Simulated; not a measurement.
What r²SCAN and CCSD(T) cost for C2BeSe2

C2BeSe2 (SMILES [C+]1=[C]2[Se][Se][Be-]12) has 5 atoms, and is taken here as neutral and with spin multiplicity 1. A run at the CCSD(T)/def2-SVP level (101 basis functions) took 59 s, on 1 thread of an AMD EPYC (Zen 3). Every run below took under five minutes.

Neighbour distances include: Se–Se 2.46 Å, C–Se 1.86 Å, Be–Se 2.09 Å, C–C 1.27 Å. Single points, computed with an electronic-structure code. Each run used 1 thread of an AMD EPYC (Zen 3).

Method   Basis                       Energy (hartree)  Correlation energy (hartree)  HOMO–LUMO gap (eV)  Dipole (D)  Wall time  Notes
PBE0     def2-TZVPD (210 functions)  −4893.35513       –                             3.76                1.37        52 s       also forces
MP2      def2-TZVPP (177 functions)  −4890.92236       −0.89226                      –                   –           42 s       20 frozen orbitals
CCSD(T)  def2-SVP (101 functions)    −4890.09725       −0.77470                      –                   –           59 s       20 frozen orbitals

No ratio to PBE0/def2-TZVPD is drawn for MP2/def2-TZVPP or CCSD(T)/def2-SVP, since the runs differ in settings.

Another geometry was used too. Neighbour distances include: Se–Se 2.37 Å, C–Se 1.81 Å, Be–Se 2.10 Å, C–C 1.24 Å. Single point, computed with an electronic-structure code. Settings: def2-SVP (101 functions); no search from other starts. r²SCAN-D4 took 7.2 s on 1 thread of an AMD EPYC (Zen 3). Result: energy −4893.27928 hartree.

The CCSD(T)/def2-SVP run was launched with:
    dft run input.yaml --threads 1 --pin off --max-ram 2610MiB --events-out events.jsonl --progress --plain --runs-dir runs

Times are wall-clock times, each measured once on a host shared with other jobs, which makes it rough. The program was a development build of December 2026, and later builds may differ in speed. Unless noted, its times include a search for a lower state from other starts. The results hold for the settings shown, and need not be converged.
